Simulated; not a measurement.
# What PBE and CCSD(T) cost for MgSiH2O

MgSiH2O has 5 atoms, and is taken here as neutral and with spin multiplicity 1. A run at the CCSD(T)/def2-TZVPP level (133 basis functions) finished in 12 s, on 2 threads of an Arm Neoverse V2. Every run below took under a minute.

Neighbour distances: Mg–Si 2.65 Å, Mg–O 1.77 Å, Si–H 1.53 Å, O–H 0.95 Å. Single points, computed with an electronic-structure code. Settings: def2-TZVPP (133 functions). Each run used 2 threads of an Arm Neoverse V2.
- PBE-D4: 0.85 s; energy −565.65599 hartree
- r²SCAN-D4: 1.9 s; energy −565.91031 hartree
- B3LYP-D4: 1.1 s; energy −566.05825 hartree
- PBE0-D4: 1.1 s; energy −565.69782 hartree, HOMO–LUMO gap 2.54 eV
- ωB97M-V: 4.4 s; energy −565.95310 hartree
- CCSD(T) (7 frozen orbitals): 12 s; energy −565.17415 hartree, correlation energy −0.59006 hartree

On like hardware and at like settings, ωB97M-V took about 2.2 times as long as r²SCAN-D4, and CCSD(T) about 5.9 times.

The CCSD(T) run was launched with `dft run in.yaml --threads 2 --pin off --events-out ev --progress --plain --max-ram 4352MiB`.

Each time is the wall time of a single run on a host shared with other jobs, which makes it rough. The times of the program are those of a development build of December 2026. Unless noted, its times include a search for a lower state from other starts. The results hold for the settings shown, and need not be converged.
